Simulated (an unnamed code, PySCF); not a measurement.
# Si2H6O4: results and run times by method

Si2H6O4 has 12 atoms, and is taken here as neutral and with spin multiplicity 1. A run at the CCSD(T)/def2-QZVPP level (534 basis functions) took 2.3 min in the unnamed code, on one NVIDIA H100 GPU and 2 threads of an AMD EPYC 7R13 (Zen 3).

Neighbour distances: Si–O 1.64 to 1.67 Å, Si–H 1.49 Å, O–H 0.96 Å. Single points, computed with the unnamed code.

| Method | Basis | Energy (hartree) | Dipole (D) | Wall time | Hardware | Notes |
| --- | --- | --- | --- | --- | --- | --- |
| LDA | def2-TZVPP | −879.42114 | 0.94 | 1.3 s | 8 threads, Intel Xeon Platinum 8375C (Ice Lake) | also forces |
| PBE-D4 | def2-TZVPP | −883.29103 | 0.96 | 1.8 s | 8 threads, Intel Xeon Platinum 8375C (Ice Lake) | also forces |
| B97M-V | def2-TZVPP | −883.67196 | 1.09 | 4.6 s | 8 threads, Intel Xeon Platinum 8375C (Ice Lake) | also forces |
| r²SCAN-D4 | def2-TZVPP | −883.71973 | 0.98 | 2.8 s | 8 threads, Intel Xeon Platinum 8375C (Ice Lake) | also forces |
| B3LYP-D4 | def2-TZVPP | −883.97382 | 0.93 | 2.9 s | 8 threads, Intel Xeon Platinum 8375C (Ice Lake) | also forces |
| PBE0-D4 | def2-TZVPP | −883.35056 | 0.93 | 2.8 s | 8 threads, Intel Xeon Platinum 8375C (Ice Lake) | also forces |
| ωB97M-V | def2-TZVPP | −883.78721 | 0.95 | 5.1 s | 8 threads, Intel Xeon Platinum 8375C (Ice Lake) | also forces |
| PBE-QIDH | def2-TZVPP | −883.14490 | – | 3.4 s | 8 threads, Intel Xeon Platinum 8375C (Ice Lake) |  |
| MP2 | def2-TZVPP | −882.44929 | – | 2.3 s | 8 threads, Intel Xeon Platinum 8375C (Ice Lake) |  |
| CCSD(T) | def2-TZVPP | −882.52110 | – | 1.8 min | 8 threads, Intel Xeon Platinum 8375C (Ice Lake) |  |
| CCSD(T) | def2-QZVPP (534 functions) | −882.64796 | – | 2.3 min | 1 × NVIDIA H100 + 2 threads, AMD EPYC 7R13 (Zen 3) |  |

With matching settings and hardware, r²SCAN-D4/def2-TZVPP took about 1.6 times as long as PBE-D4/def2-TZVPP, and ωB97M-V/def2-TZVPP about 2.8 times. No ratio to PBE-D4/def2-TZVPP is drawn for some of the others, since the runs differ in hardware or settings.

Another geometry was used too. Neighbour distances: Si–O 1.62 to 1.64 Å, Si–H 1.48 Å, O–H 0.96 Å. Single points, run with PySCF 2.14.0. Settings: density fitting. Each one ran with 2 threads of an AMD EPYC 7R43 (Zen 3).

| Method | Basis | Energy (hartree) | Correlation energy (hartree) | HOMO–LUMO gap (eV) | Dipole (D) | Notes |
| --- | --- | --- | --- | --- | --- | --- |
| PBE-D4 | def2-TZVPP (292 functions) | −883.29018 | – | 6.47 | 1.12 |  |
| r²SCAN-D4 | def2-TZVPP (292 functions) | −883.72089 | – | 7.38 | 1.14 |  |
| PBE0-D4 | def2-TZVPP (292 functions) | −883.35202 | – | 8.90 | 1.09 |  |
| PBE-QIDH | def2-TZVPP (292 functions) | −883.14715 | – | – | – | 14 frozen orbitals |
| MP2 | def2-TZVPP (292 functions) | −882.44966 | −1.18886 | – | – | 14 frozen orbitals |
| CCSD(T) | def2-SVP (122 functions) | −881.62568 | −0.98590 | – | – | 14 frozen orbitals |

The CCSD(T)/def2-SVP run was launched with `python input.py`.

Each time is the wall time of a single run on a host shared with other jobs, which makes it rough. Other jobs may have used the GPU too. The unnamed code was a development build of December 2026, and later builds may differ in speed. Unless noted, its times include a search for a lower state from other starts. Results belong to these settings; their convergence is not shown here.
